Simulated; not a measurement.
Timings for C2H3OS: PBE, CCSD(T) and more

C2H3OS has 7 atoms, and is taken here with a charge of −1 and with spin multiplicity 1. A run at the CCSD(T)/def2-TZVPPD level (216 basis functions) took 1.9 min, on 2 threads of an Arm Neoverse V2.

Neighbour distances: S–O 1.76 Å, C–O 1.27 Å, C–C 1.52 Å, C–H 1.10 Å. Single points, run with an electronic-structure code. Settings: def2-TZVPPD (216 functions). Hardware for each run: 2 threads of an Arm Neoverse V2.

Method     Energy (hartree)  Correlation energy (hartree)  HOMO–LUMO gap (eV)  Wall time  Notes
PBE-D4     −551.09439        –                             –                   2.7 s
r²SCAN-D4  −551.32186        –                             –                   6.5 s
B3LYP-D4   −551.46997        –                             –                   4.3 s
PBE0-D4    −551.12155        –                             4.28                3.5 s
ωB97M-V    −551.36189        –                             –                   13 s
CCSD(T)    −550.66525        −0.80778                      –                   1.9 min    8 frozen orbitals

With matching settings and hardware, r²SCAN-D4 took about 2.4 times as long as PBE-D4, ωB97M-V about 4.7 times and CCSD(T) about 44 times.

The CCSD(T) run was launched with:
    dft run in.yaml --threads 2 --pin off --events-out ev --progress --plain --max-ram 4352MiB

Each time is the wall time of a single run on a host shared with other jobs, which makes it rough. The times of the program are those of a development build of December 2026. Unless noted, its times include a search for a lower state from other starts. The results hold for the settings shown, and need not be converged.
